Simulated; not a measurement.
# C5H15NSi: results and run times by method

C5H15NSi has 22 atoms, and is taken here as neutral and with spin multiplicity 3, which need not be its ground state. A run at the PBE0-D4/def2-TZVP level (313 basis functions) needed 4.0 s, on one NVIDIA H100 GPU and 2 threads of an AMD EPYC 7R13 (Zen 3). Every run below took under ten seconds.

Neighbour distances include: Si–N 1.74 Å, Si–C 1.88 Å, C–N 1.47 Å, C–C 1.53 to 1.54 Å. Single points, computed with an electronic-structure code. Settings: def2-TZVP (313 functions); unrestricted; no search from other starts. Each run used one NVIDIA H100 GPU and 2 threads of an AMD EPYC 7R13 (Zen 3).
- PBE-D4 (started from an earlier run): 3.2 s; energy −543.25390 hartree
- r²SCAN-D4 (started from an earlier run): 3.0 s; energy −543.56185 hartree
- PBE0-D4: 4.0 s; energy −543.31537 hartree

No ratio to PBE-D4 is drawn for r²SCAN-D4 or PBE0-D4, because of different settings or a start from an earlier run.

The PBE0-D4 run was launched with `dft run in.yaml --threads 2 --pin off --events-out ev --progress --plain --max-ram 20480MiB --backend cuda --devices 0, --max-vram 18GiB`.

Each time is the wall time of a single run on a host shared with other jobs, which makes it rough. Other jobs may have used the GPU too. The program was a development build of December 2026, and later builds may differ in speed. Results belong to these settings; their convergence is not shown here.
